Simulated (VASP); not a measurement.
How long does r²SCAN take for TiNiSi2?

The system is a crystal of composition TiNiSi2. A run at the r²SCAN level (8 atoms, 10×8×8 k mesh) took 37 min in VASP, with 1 MPI rank on an AMD EPYC (Zen 5).

Cell: 8 atoms, space group Pmn2_1, edges of 3.808, 5.524 and 4.987 Å, angles of 90°, 13.11 Å³ per atom. Single points with forces and stress, computed with VASP 6.6.1. Settings: a 10×8×8 k mesh; no spin polarisation. Each run used 1 MPI rank on an AMD EPYC (Zen 5).

Method  Basis                        Gap (eV)  Pressure (GPa)  Largest force (eV/Å)  Wall time
PBE     PAW (Ni, Si, Ti_sv), 600 eV  none      0.0             0.007                 10 min
r²SCAN  PAW (Ni, Si, Ti_sv), 660 eV  none      −3.7            0.241                 37 min

No cost ratio is given, since the runs differ in settings. The time of r²SCAN includes a first step with PBE, which took 11 min.

Each step of the r²SCAN run was launched with:
    mpirun -np 1 vasp_std > vasp.out

Times are wall-clock times, each measured once on a host shared with other jobs, which makes it rough. Results belong to these settings; their convergence is not shown here.
